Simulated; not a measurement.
# ScPd at 2 levels of theory: results, times and hardware

The system is a crystal of composition ScPd. A run at the r²SCAN level (2 atoms, 16×16×16 k mesh) took 52 s, on 1 thread of an Arm Neoverse V1.

Cell: 2 atoms, space group Pm-3m, edges of 3.314 Å, angles of 90°, 18.20 Å³ per atom. Single points with forces, stress, bands on a path, DOS, Bader charges, populations and fields on a grid, computed with an electronic-structure code. Settings: a 16×16×16 k mesh; no spin polarisation. Hardware for each run: 1 thread of an Arm Neoverse V1.

| Method | Basis | Gap (eV) | Pressure (GPa) | Wall time |
| --- | --- | --- | --- | --- |
| PBE | PAW, 420 eV | none | 0.0 | 22 s |
| r²SCAN | PAW, 500 eV | none | −2.2 | 52 s |

No ratio is drawn from the two times, since the runs differ in settings.

The r²SCAN run was launched with `dft run input.yaml --threads 1 --pin off --max-ram 2048MiB --backend cpu --events-out ev --progress --plain --runs-dir out`.

Times are wall-clock times, each measured once on a shared host, where other jobs can slow it. The times of the program are those of a development build of December 2026. Results belong to these settings; their convergence is not shown here.
